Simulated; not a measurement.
# The cost of calculations on C2H7NOSi

C2H7NOSi has 12 atoms, and is taken here with a charge of −1 and with spin multiplicity 2. A run at the PBE0-DH/aug-cc-pVTZ level (395 basis functions) took 4.7 min, on 4 threads of an Arm Neoverse V2. Every run below took under five minutes.

Neighbour distances include: Si–C 1.86 to 1.90 Å, C–O 1.35 Å, C–N 1.27 Å, Si–H 1.49 Å. Single points, computed with an electronic-structure code. Settings: unrestricted. Each run used 4 threads of an Arm Neoverse V2.

| Method | Basis | Energy (hartree) | Wall time | Notes |
| --- | --- | --- | --- | --- |
| SVWN5 | 6-31G* (88 functions) | −496.90181 | 1.2 s | also forces |
| PBE0-DH | aug-cc-pVTZ (395 functions) | −499.59546 | 4.7 min | 9 frozen orbitals |

No ratio is drawn from the two times, since the runs differ in settings.

The PBE0-DH/aug-cc-pVTZ run was launched with `dft run in.yaml --threads 4 --pin off --events-out ev --progress --plain --max-ram 10444MiB`.

Times are wall-clock times, each measured once on a shared host, where other jobs can slow it. The times of the program are those of a development build of December 2026. Unless noted, its times include a search for a lower state from other starts. The results hold for the settings shown, and need not be converged.
